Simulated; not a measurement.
# In3Bi2N at 2 levels of theory: results, times and hardware

The system is a crystal of composition In3Bi2N. A run at the HSE06 level (6 atoms, 6×6×2 k mesh) needed 1.9 min, on 4 threads of an Arm Neoverse V1.

Cell: 6 atoms, space group P3m1, edges of 4.262, 4.262 and 11.326 Å, angles of 90°, 90° and 120°, 29.69 Å³ per atom. Single points with forces, stress and fields on a grid, computed with an electronic-structure code. Settings: a 6×6×2 k mesh; no spin polarisation. Each one ran with 4 threads of an Arm Neoverse V1.
- r²SCAN (plane waves to 500 eV with PAW): 11 s; no gap, pressure 0.0 GPa, largest force 0.000 eV/Å
- HSE06 (plane waves to 420 eV with PAW): 1.9 min; no gap, pressure −0.3 GPa, largest force 0.109 eV/Å

No ratio is drawn from the two times, since the runs differ in settings.

The HSE06 run was launched with `dft run input.yaml --threads 4 --pin off --max-ram 4608MiB --backend cpu --events-out ev --progress --plain --runs-dir out`.

Each time is the wall time of a single run on a host shared with other jobs, which makes it rough. The times of the program are those of a development build of December 2026. Results belong to these settings; their convergence is not shown here.
